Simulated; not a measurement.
# How long does CCSDT(Q) take for GeAs?

GeAs has 2 atoms, and is taken here with a charge of −1 and with spin multiplicity 3, which need not be its ground state. A run at the CCSDT(Q)/aug-cc-pVTZ level (118 basis functions) took 56 s, on one NVIDIA H100 GPU and 2 threads of an AMD EPYC 7R13 (Zen 3). Every run below took under a minute.

Neighbour distances: Ge–As 2.36 Å. Single points, computed with an electronic-structure code.

| Method | Basis | Energy (hartree) | Correlation energy (hartree) | Wall time | Hardware | Notes |
| --- | --- | --- | --- | --- | --- | --- |
| PBE | aug-cc-pVTZ (118 functions) | −4312.31164 | – | 12 s | 1 × NVIDIA H100 + 2 threads, AMD EPYC 7R13 (Zen 3) | unrestricted |
| revPBE | aug-cc-pVTZ (118 functions) | −4312.62423 | – | 9.5 s | 1 × NVIDIA H100 + 2 threads, AMD EPYC 7R13 (Zen 3) | unrestricted |
| r²SCAN | aug-cc-pVTZ (118 functions) | −4312.93981 | – | 9.5 s | 1 × NVIDIA H100 + 2 threads, AMD EPYC 7R13 (Zen 3) | unrestricted; also forces |
| HF | aug-cc-pVTZ (118 functions) | −4309.65622 | – | 41 s | 1 thread, AMD EPYC 7R13 (Zen 3) | unrestricted |
| B3LYP | aug-cc-pVTZ (118 functions) | −4313.04867 | – | 8.5 s | 1 × NVIDIA H100 + 2 threads, AMD EPYC 7R13 (Zen 3) | unrestricted |
| PBE0 | aug-cc-pVTZ (118 functions) | −4312.42477 | – | 14 s | 1 × NVIDIA H100 + 2 threads, AMD EPYC 7R13 (Zen 3) | unrestricted; also forces |
| ωB97M-V | aug-cc-pVTZ (118 functions) | −4312.71719 | – | 10 s | 1 × NVIDIA H100 + 2 threads, AMD EPYC 7R13 (Zen 3) | unrestricted; also forces |
| B2PLYP | aug-cc-pVTZ (118 functions) | −4312.13522 | – | 12 s | 1 × NVIDIA H100 + 2 threads, AMD EPYC 7R13 (Zen 3) | 28 frozen orbitals; unrestricted |
| MP2 | def2-SVP (64 functions) | −4309.41369 | −0.39628 | 43 s | 1 thread, Intel Xeon at 2.5 GHz | 18 frozen orbitals; unrestricted |
| RPA@PBE | aug-cc-pVTZ (118 functions) | −4309.99231 | −0.37818 | 12 s | 1 × NVIDIA H100 + 2 threads, AMD EPYC 7R13 (Zen 3) | 28 frozen orbitals; unrestricted |
| CCSD(T) | aug-cc-pVTZ (118 functions) | −4309.89218 | −0.24599 | 29 s | 1 × NVIDIA H100 + 2 threads, AMD EPYC 7R13 (Zen 3) | 28 frozen orbitals; restricted open-shell; also forces |
| CCSDT(Q) | aug-cc-pVTZ (118 functions) | −4309.90084 | −0.24594 | 56 s | 1 × NVIDIA H100 + 2 threads, AMD EPYC 7R13 (Zen 3) | 28 frozen orbitals; unrestricted |

No ratio to PBE/aug-cc-pVTZ is drawn for the higher levels, because of different hardware or settings or searches for a lower state. Some correlated runs don't start from the lowest Hartree–Fock determinant. The highest filled level lies above zero in at least one run, where the extra charge is then held only by the finite basis. ⟨S²⟩ of the unrestricted determinant reaches 2.42, against 2.00 for a pure spin state. The T1 diagnostic reaches 0.071, so coupled cluster is less dependable here than usual.

The CCSDT(Q)/aug-cc-pVTZ run was launched with `dft run in.yaml --threads 2 --pin off --events-out ev --progress --plain --max-ram 24576MiB --backend cuda --devices 0, --max-vram 18GiB`.

Times are wall-clock times, each measured once on a host shared with other jobs, which makes it rough. Other jobs may have used the GPU too. The program was a development build of December 2026, and later builds may differ in speed. Unless noted, its times include a search for a lower state from other starts. The results hold for the settings shown, and need not be converged.
